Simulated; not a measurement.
Timings for ZnGaSiHF: HF and r²SCAN

ZnGaSiHF (SMILES [F][Ga][Si][ZnH]) has 5 atoms, and is taken here as neutral and with spin multiplicity 2. A run at the r²SCAN-D4/def2-SVP level (100 basis functions) took 11 s, on 2 threads of an Arm Neoverse V2. Every run below took under a minute.

Neighbour distances: Ga–Si 2.67 Å, Zn–Si 2.40 Å, Ga–F 1.98 Å, Zn–H 1.57 Å. Single points, computed with an electronic-structure code. Settings: unrestricted. Each run used 2 threads of an Arm Neoverse V2.

Method     Basis                     Energy (hartree)  Wall time  Notes
r²SCAN-D4  def2-SVP (100 functions)  −4093.38239       11 s       no search from other starts
HF         STO-3G (51 functions)     −4042.58746       57 s

No cost ratio is given, since the runs differ in settings. ⟨S²⟩ of the unrestricted determinant reaches 3.55, against 0.75 for a pure spin state.

The r²SCAN-D4/def2-SVP run was launched with:
    dft run input.yaml --threads 2 --pin off --max-ram 4350MiB --events-out events.jsonl --progress --plain --runs-dir runs

Each time is the wall time of a single run on a shared host, where other jobs can slow it. The program was a development build of December 2026, and later builds may differ in speed. Unless noted, its times include a search for a lower state from other starts. Results belong to these settings; their convergence is not shown here.
